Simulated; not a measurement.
# The cost of calculations on Mo2Si5

Mo2Si5 has 7 atoms, and is taken here as neutral and with spin multiplicity 1. A run at the PBE0-D4/def2-TZVP level (265 basis functions) took 22 s, on 4 threads of an Arm Neoverse N1. Every run below took under a minute.

Neighbour distances: Mo–Mo 2.25 Å, Mo–Si 2.37 to 2.95 Å, Si–Si 2.31 to 2.64 Å. Single points, computed with an electronic-structure code. Settings: def2-TZVP (265 functions); no search from other starts; core potential. Each run used 4 threads of an Arm Neoverse N1.

| Method | Energy (hartree) | HOMO–LUMO gap (eV) | Wall time | Notes |
| --- | --- | --- | --- | --- |
| PBE-D4 | −1583.30956 | 0.26 | 12 s | started from an earlier run |
| r²SCAN-D4 | −1583.86082 | 0.42 | 31 s | started from an earlier run |
| PBE0-D4 | −1583.28691 | 1.63 | 22 s |  |

No ratio to PBE-D4 is drawn for r²SCAN-D4 or PBE0-D4, because of different settings or a start from an earlier run.

The PBE0-D4 run was launched with `dft run in.yaml --threads 4 --pin off --events-out ev --progress --plain --max-ram 8704MiB`.

Each time is the wall time of a single run on a shared host, where other jobs can slow it. The times of the program are those of a development build of December 2026. The results hold for the settings shown, and need not be converged.
